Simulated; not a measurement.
# What BLYP and CCSD(T) cost for CH4F2NTa

CH4F2NTa (SMILES [CH3][Ta](=[NH])([F])[F]) has 9 atoms, and is taken here as neutral and with spin multiplicity 1. A run at the CCSD(T)/def2-TZVPP level (236 basis functions) needed 4.3 min, on 4 threads of an Arm Neoverse V1.

Neighbour distances include: Ta–F 1.88 Å, Ta–N 1.76 Å, Ta–C 2.15 Å, N–H 1.01 Å. Single points, computed with an electronic-structure code. Settings: core potential. Each one ran with 4 threads of an Arm Neoverse V1.

| Method | Basis | Energy (hartree) | Correlation energy (hartree) | HOMO–LUMO gap (eV) | Dipole (D) | Wall time | Notes |
| --- | --- | --- | --- | --- | --- | --- | --- |
| BLYP-D4 | def2-TZVPP (236 functions) | −352.25010 | – | 4.52 | – | 2.0 s |  |
| revPBE-D4 | def2-TZVPP (236 functions) | −352.28098 | – | 4.60 | – | 2.0 s |  |
| B97M-V | def2-TZVPP (236 functions) | −352.21814 | – | 5.07 | – | 11 s |  |
| r²SCAN-D4 | def2-TZVPP (236 functions) | −352.19488 | – | 5.04 | 1.06 | 5.0 s | also forces |
| HSE06-D4 | def2-TZVPP (236 functions) | −351.96538 | – | 6.11 | – | 3.1 s |  |
| PBE0-D4 | def2-TZVPP (236 functions) | −351.97985 | – | 6.90 | – | 2.9 s |  |
| ωB97X-V | def2-TZVPP (236 functions) | −352.16182 | – | 11.60 | – | 8.5 s |  |
| PBE-QIDH | def2-TZVPP (236 functions) | −351.84850 | – | – | – | 6.0 s | 4 frozen orbitals |
| MP2 | def2-QZVPP (429 functions) | −351.66368 | −1.42718 | – | – | 17 s | 4 frozen orbitals |
| RPA@PBE | def2-TZVPP (236 functions) | −352.08700 | −1.94832 | – | – | 7.0 s | 4 frozen orbitals |
| CCSD(T) | def2-TZVPP (236 functions) | −351.57038 | −1.34845 | – | – | 4.3 min | 4 frozen orbitals |

At the same numerical settings on the same kind of machine, PBE-QIDH/def2-TZVPP took about 2.9 times as long as BLYP-D4/def2-TZVPP, RPA@PBE/def2-TZVPP about 3.4 times and CCSD(T)/def2-TZVPP about 130 times. No ratio to BLYP-D4/def2-TZVPP is drawn for r²SCAN-D4/def2-TZVPP or MP2/def2-QZVPP, since the runs differ in settings.

The CCSD(T)/def2-TZVPP run was launched with `dft run in.yaml --threads 4 --pin off --events-out ev --progress --plain --max-ram 10444MiB`.

Each time is the wall time of a single run on a host shared with other jobs, which makes it rough. The program was a development build of December 2026, and later builds may differ in speed. Unless noted, its times include a search for a lower state from other starts. The results hold for the settings shown, and need not be converged.
